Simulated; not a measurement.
# The cost of calculations on CsAg16

The system is a slab of composition CsAg16. A run at the r²SCAN level (17 atoms, 6×6×1 k mesh) finished in 68 s, on 4 threads of an Intel Xeon 6975P-C (Granite Rapids). Every run below took under five minutes.

Cell: 17 atoms, edges of 5.784, 5.784 and 23.584 Å, angles of 90°, 90° and 60°. Single points with forces, computed with an electronic-structure code. Settings: a 6×6×1 k mesh; no spin polarisation. Each run used 4 threads of an Intel Xeon 6975P-C (Granite Rapids).
- PBE (plane waves to 420 eV with PAW): 33 s; no gap, largest force 0.143 eV/Å
- revPBE-D3(BJ) (plane waves to 420 eV with PAW): 35 s; no gap, largest force 0.079 eV/Å
- r²SCAN (plane waves to 500 eV with PAW): 68 s; no gap, largest force 0.095 eV/Å

No ratio to PBE is drawn for r²SCAN, since the runs differ in settings.

The r²SCAN run was launched with `dft run input.yaml --threads 4 --pin off --max-ram 8192MiB --backend cpu --events-out ev --progress --plain --runs-dir out`.

Times are wall-clock times, each measured once on a host shared with other jobs, which makes it rough. The program was a development build of December 2026, and later builds may differ in speed. The results hold for the settings shown, and need not be converged.
